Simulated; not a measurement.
# What PBE and r²SCAN cost for Li4MoAs3

The system is a crystal of composition Li4MoAs3. A run at the r²SCAN level (8 atoms, 10×10×4 k mesh) finished in 60 s, on 1 thread of an Intel Xeon Platinum 8375C (Ice Lake).

Cell: 8 atoms, space group P4/mmm, edges of 3.270, 3.270 and 11.155 Å, angles of 90°, 14.91 Å³ per atom. Single points with forces and stress, computed with an electronic-structure code. Settings: no spin polarisation. Each one ran with 1 thread of an Intel Xeon Platinum 8375C (Ice Lake).

| Method | Basis | k mesh | Gap (eV) | Pressure (GPa) | Largest force (eV/Å) | Wall time |
| --- | --- | --- | --- | --- | --- | --- |
| PBE | PAW, 420 eV | 6×6×2 | none | 0.4 | 0.050 | 12 s |
| r²SCAN | PAW, 500 eV | 10×10×4 | none | −1.0 | 0.092 | 60 s |

No ratio is drawn from the two times, since the runs differ in settings.

The r²SCAN run was launched with `dft run input.yaml --threads 1 --pin off --max-ram 2560MiB --backend cpu --events-out ev --progress --plain --runs-dir out`.

Each time is the wall time of a single run on a shared host, where other jobs can slow it. The times of the program are those of a development build of December 2026. The results hold for the settings shown, and need not be converged.
